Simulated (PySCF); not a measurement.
How long does CCSD(T) take for InHF?

InHF (SMILES [F][InH]) has 3 atoms, and is taken here as neutral and with spin multiplicity 4, which need not be its ground state. A run at the CCSD(T)/STO-3G level (33 basis functions) finished in 2.1 s in PySCF, on 1 thread of an Arm Neoverse N1. Every run below took under a minute.

Neighbour distances: In–F 1.97 Å, In–H 1.78 Å. Single points, run with PySCF 2.14.0. Settings: STO-3G (33 functions). Each one ran with 1 thread of an Arm Neoverse N1.

Method   Energy (hartree)  Correlation energy (hartree)  Dipole (D)  Wall time  Notes
PBE      −5782.94566       –                             0.38        11 s       unrestricted
SVWN5    −5777.35973       –                             0.26        5.4 s      unrestricted
r²SCAN   −5783.79962       –                             0.39        17 s       unrestricted
B3LYP    −5783.61357       –                             0.47        12 s       unrestricted
M06-2X   −5783.79595       –                             0.62        21 s       unrestricted
PBE0     −5783.27017       –                             0.50        11 s       unrestricted
B2PLYP   −5783.03595       –                             –           13 s       19 frozen orbitals; unrestricted
MP2      −5781.29534       −0.01746                      –           1.3 s      19 frozen orbitals; unrestricted
CCSD(T)  −5781.33472       −0.02947                      –           2.1 s      19 frozen orbitals; restricted open-shell

At the same numerical settings on the same kind of machine, r²SCAN took about 1.6 times as long as PBE, PBE0 about 1.1 times and B2PLYP about 1.2 times. No ratio to PBE is drawn for MP2 or CCSD(T), because of different settings or a very short run.

The CCSD(T) run was launched with:
    OMP_NUM_THREADS=1 python job.py

Times are wall-clock times, each measured once on a shared host, where other jobs can slow it. Results belong to these settings; their convergence is not shown here.
